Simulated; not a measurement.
# How long does r²SCAN take for C3H7BF2O2?

C3H7BF2O2 (SMILES BOC(C)OC(F)F) has 15 atoms, and is taken here as neutral and with spin multiplicity 1. A run at the r²SCAN-D4/def2-SVP level (147 basis functions) took 2.1 s, on 4 threads of an Arm Neoverse V1. Every run below took under ten seconds.

Neighbour distances include: C–F 1.34 to 1.36 Å, C–O 1.35 to 1.42 Å, B–O 1.33 Å, C–C 1.52 Å. Single points, computed with an electronic-structure code. Each one ran with 4 threads of an Arm Neoverse V1.
- r²SCAN-D4 (def2-SVP, 147 functions; no search from other starts): 2.1 s; energy −492.92436 hartree
- HF (STO-3G, 47 functions): 0.22 s; energy −484.48533 hartree

No ratio is drawn from the two times, since the runs differ in settings.

The r²SCAN-D4/def2-SVP run was launched with `dft run input.yaml --threads 4 --pin off --max-ram 7830MiB --events-out events.jsonl --progress --plain --runs-dir runs`.

Times are wall-clock times, each measured once on a shared host, where other jobs can slow it. The times of the program are those of a development build of December 2026. Unless noted, its times include a search for a lower state from other starts. Results belong to these settings; their convergence is not shown here.
